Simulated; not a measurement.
How long does CCSD(T) take for CH9NO2Si2?

CH9NO2Si2 (SMILES CN([SiH3])[SiH](O)O) has 15 atoms, and is taken here as neutral and with spin multiplicity 1. A run at the CCSD(T)/def2-TZVPP level (334 basis functions) took 16 s, on one NVIDIA H100 GPU and 2 threads of an AMD EPYC 7R13 (Zen 3). Every run below took under a minute.

Neighbour distances include: Si–O 1.63 to 1.64 Å, Si–N 1.72 Å, C–N 1.47 Å, Si–H 1.48 to 1.49 Å. Single points, run with an electronic-structure code. Each one ran with one NVIDIA H100 GPU and 2 threads of an AMD EPYC 7R13 (Zen 3).

Method     Basis                       Energy (hartree)  Correlation energy (hartree)  HOMO–LUMO gap (eV)  Dipole (D)  Wall time  Notes
PBE-D4     def2-TZVPP (334 functions)  −827.39606        –                             5.39                1.52        3.6 s      also forces
r²SCAN-D4  def2-TZVPP (334 functions)  −827.80257        –                             6.12                1.56        4.2 s      also forces
B3LYP-D4   def2-TZVPP (334 functions)  −828.05161        –                             7.10                1.64        4.8 s      also forces
PBE0-D4    def2-TZVPP (334 functions)  −827.46876        –                             7.58                –           3.4 s
ωB97X-V    def2-TZVPP (334 functions)  −827.81240        –                             11.92               –           4.7 s
B2PLYP     def2-TZVPP (334 functions)  −827.56367        –                             –                   –           4.2 s      14 frozen orbitals
MP2        def2-QZVPP (638 functions)  −826.66860        −1.19962                      –                   –           6.5 s      14 frozen orbitals
CCSD(T)    def2-TZVPP (334 functions)  −826.64472        −1.20699                      –                   –           16 s       14 frozen orbitals

No ratio to PBE-D4/def2-TZVPP is drawn for the higher levels, because of different settings or a GPU on a shared host.

The CCSD(T)/def2-TZVPP run was launched with:
    dft run in.yaml --threads 2 --pin off --events-out ev --progress --plain --max-ram 22528MiB --backend cuda --devices 0, --max-vram 18GiB

Each time is the wall time of a single run on a host shared with other jobs, which makes it rough. Other jobs may have used the GPU too. The program was a development build of December 2026, and later builds may differ in speed. Unless noted, its times include a search for a lower state from other starts. Results belong to these settings; their convergence is not shown here.
